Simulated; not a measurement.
# Li4Al at 4 levels of theory: results, times and hardware

Li4Al has 5 atoms, and is taken here with a charge of +1 and with spin multiplicity 1. A run at the CCSD(T)/def2-TZVPP level (118 basis functions) needed 3.2 s, on 4 threads of an Arm Neoverse V2, building on an earlier run. Every run below took under ten seconds.

Neighbour distances: Li–Al 2.66 to 2.76 Å, Li–Li 2.92 to 3.19 Å. Single points, run with an electronic-structure code. Each one ran with 4 threads of an Arm Neoverse V2.

| Method | Basis | Energy (hartree) | Correlation energy (hartree) | HOMO–LUMO gap (eV) | Wall time | Notes |
| --- | --- | --- | --- | --- | --- | --- |
| PBE-D4 | def2-TZVP (93 functions) | −272.08092 | – | 0.27 | 0.55 s | no search from other starts; started from an earlier run |
| r²SCAN-D4 | def2-TZVP (93 functions) | −272.25056 | – | 0.44 | 1.2 s | no search from other starts; started from an earlier run |
| PBE0-D4 | def2-TZVP (93 functions) | −272.11675 | – | 1.55 | 0.75 s |  |
| CCSD(T) | def2-TZVPP (118 functions) | −271.80249 | −0.28071 | – | 3.2 s | 5 frozen orbitals; no search from other starts; started from an earlier run |

No ratio to PBE-D4/def2-TZVP is drawn for r²SCAN-D4/def2-TZVP, PBE0-D4/def2-TZVP or CCSD(T)/def2-TZVPP, because of different settings or a start from an earlier run.

The CCSD(T)/def2-TZVPP run was launched with `dft run in.yaml --threads 4 --pin off --events-out ev --progress --plain --max-ram 3916MiB`.

Times are wall-clock times, each measured once on a host shared with other jobs, which makes it rough. The program was a development build of December 2026, and later builds may differ in speed. Unless noted, its times include a search for a lower state from other starts. Results belong to these settings; their convergence is not shown here.
